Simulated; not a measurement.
# What PBE and PBE-QIDH cost for C12H16OTi

C12H16OTi has 30 atoms, and is taken here with a charge of +1 and with spin multiplicity 2. A run at the PBE-QIDH/def2-TZVP level (544 basis functions) finished in 12 s, on one NVIDIA H100 GPU and 2 threads of an AMD EPYC 7R13 (Zen 3), building on an earlier run. Every run below took under a minute.

Neighbour distances include: Ti–O 1.82 Å, Ti–C 2.17 to 2.44 Å, C–O 1.38 Å, C–C 1.41 to 1.42 Å. Single points, computed with an electronic-structure code. Settings: def2-TZVP (544 functions); unrestricted; no search from other starts; density fitting. Each one ran with one NVIDIA H100 GPU and 2 threads of an AMD EPYC 7R13 (Zen 3).

| Method | Energy (hartree) | Wall time | Notes |
| --- | --- | --- | --- |
| PBE-D4 | −1390.70988 | 11 s | started from an earlier run |
| PBE0-D4 | −1390.75747 | 13 s |  |
| PBE-QIDH | −1390.50808 | 12 s | 18 frozen orbitals; started from an earlier run |

No ratio to PBE-D4 is drawn for PBE0-D4 or PBE-QIDH, because of different settings or a start from an earlier run.

The PBE-QIDH run was launched with `dft run in.yaml --threads 2 --pin off --events-out ev --progress --plain --max-ram 32768MiB --backend cuda --devices 0, --max-vram 18GiB`.

Each time is the wall time of a single run on a host shared with other jobs, which makes it rough. Other jobs may have used the GPU too. The times of the program are those of a development build of December 2026. The results hold for the settings shown, and need not be converged.
